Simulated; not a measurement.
# How long does CCSD(T) take for C4H8AlCl?

C4H8AlCl (SMILES CC=[C](C)[AlH][Cl]) has 14 atoms, and is taken here as neutral and with spin multiplicity 1. A run at the CCSD(T)/def2-SVP level (132 basis functions) took 12 s, on 4 threads of an Arm Neoverse V2. Every run below took under a minute.

Neighbour distances include: Al–Cl 2.13 Å, Al–C 1.96 Å, C–C 1.36 to 1.51 Å, Al–H 1.59 Å. Single points, run with an electronic-structure code. Each one ran with 4 threads of an Arm Neoverse V2.

| Method | Basis | Energy (hartree) | Correlation energy (hartree) | Wall time | Notes |
| --- | --- | --- | --- | --- | --- |
| MP2 | def2-TZVPP (320 functions) | −858.61855 | −0.93905 | 7.5 s | 14 frozen orbitals |
| CCSD(T) | def2-SVP (132 functions) | −858.11163 | −0.84178 | 12 s | 14 frozen orbitals |

No cost ratio is given, since the runs differ in settings.

Another geometry was used too. Neighbour distances include: Al–Cl 2.03 Å, Al–C 1.99 Å, C–C 1.33 to 1.51 Å, Al–H 1.55 Å. Single point, run with an electronic-structure code. Settings: def2-SVP (132 functions); no search from other starts. r²SCAN-D4 took 1.5 s on 4 threads of an Arm Neoverse V2. Result: energy −859.41954 hartree.

The CCSD(T)/def2-SVP run was launched with `dft run input.yaml --threads 4 --pin off --max-ram 7830MiB --events-out events.jsonl --progress --plain --runs-dir runs`.

Times are wall-clock times, each measured once on a host shared with other jobs, which makes it rough. The times of the program are those of a development build of December 2026. Unless noted, its times include a search for a lower state from other starts. Results belong to these settings; their convergence is not shown here.
